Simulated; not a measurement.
What PBEsol and HSE06 cost for Ba8Hf7O24

The system is a supercell of composition Ba8Hf7O24 with a charge of −2 per cell. A run at the HSE06 level (39 atoms, 1×1×1 shifted k mesh) took 7.9 min, on 7 threads of an Arm Neoverse V2. Every run below took under ten minutes.

Cell: 39 atoms, edges of 8.315 Å, angles of 90°, 14.74 Å³ per atom. Single point with forces, populations and analysis of states, run with an electronic-structure code. Settings: plane waves to 420 eV with PAW; a 1×1×1 shifted k mesh; spin-polarised; symmetry off. HSE06 took 7.9 min on 7 threads of an Arm Neoverse V2. Result: gap 1.34 eV, largest force 0.101 eV/Å, net moment 2.00 μB.

At one k point in this cell, the results of HSE06 may be off.

Starting cell: 39 atoms, edges of 8.315 Å, angles of 90°, 14.74 Å³ per atom. Its atoms' positions may differ from those above. Relaxation of the atoms, computed with an electronic-structure code. Further output: populations. Settings: plane waves to 420 eV with PAW; a 1×1×1 shifted k mesh; spin-polarised; symmetry off. PBEsol took 2.4 min on 7 threads of an Arm Neoverse V2. Result: gap 0.65 eV, net moment 2.00 μB.

The HSE06 run was launched with:
    dft run in.yaml --threads 7 --pin off --max-ram 13300MiB --runs-dir r --events-out ev --progress --plain

Times are wall-clock times, each measured once on a shared host, where other jobs can slow it. The program was a development build of December 2026, and later builds may differ in speed. With spin, its times can include a search for a lower state. Gaps lie between the cell's highest filled and lowest empty level on the k mesh. The 1×1×1 mesh is coarse, and a denser one would cost more. Results belong to these settings; their convergence is not shown here.
